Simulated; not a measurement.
Timings for C3H11NTi: r²SCAN and PBE0

C3H11NTi (SMILES [CH3][Ti]([CH3])([CH3])[NH2]) has 16 atoms, and is taken here as neutral and with spin multiplicity 3, which need not be its ground state. A run at the PBE0/def2-SVPD level (202 basis functions) finished in 88 s, on 2 threads of an Arm Neoverse V2. Every run below took under five minutes.

Neighbour distances: Ti–N 1.86 Å, Ti–C 2.06 to 2.07 Å, N–H 1.02 Å, C–H 1.10 Å. Single point, computed with an electronic-structure code. Settings: def2-SVPD (202 functions); unrestricted. PBE0 took 88 s on 2 threads of an Arm Neoverse V2. Result: energy −1024.39750 hartree.

Another geometry was used too. Neighbour distances: Ti–N 1.85 Å, Ti–C 2.08 Å, N–H 1.02 Å, C–H 1.10 Å. Single point, computed with an electronic-structure code. Settings: def2-SVP (142 functions); unrestricted; no search from other starts. r²SCAN-D4 took 11 s on 2 threads of an Arm Neoverse V2. Result: energy −1024.67543 hartree.

The PBE0/def2-SVPD run was launched with:
    dft run input.yaml --threads 2 --pin off --max-ram 6090MiB --events-out events.jsonl --progress --plain --runs-dir runs

Times are wall-clock times, each measured once on a shared host, where other jobs can slow it. The program was a development build of December 2026, and later builds may differ in speed. Unless noted, its times include a search for a lower state from other starts. Results belong to these settings; their convergence is not shown here.
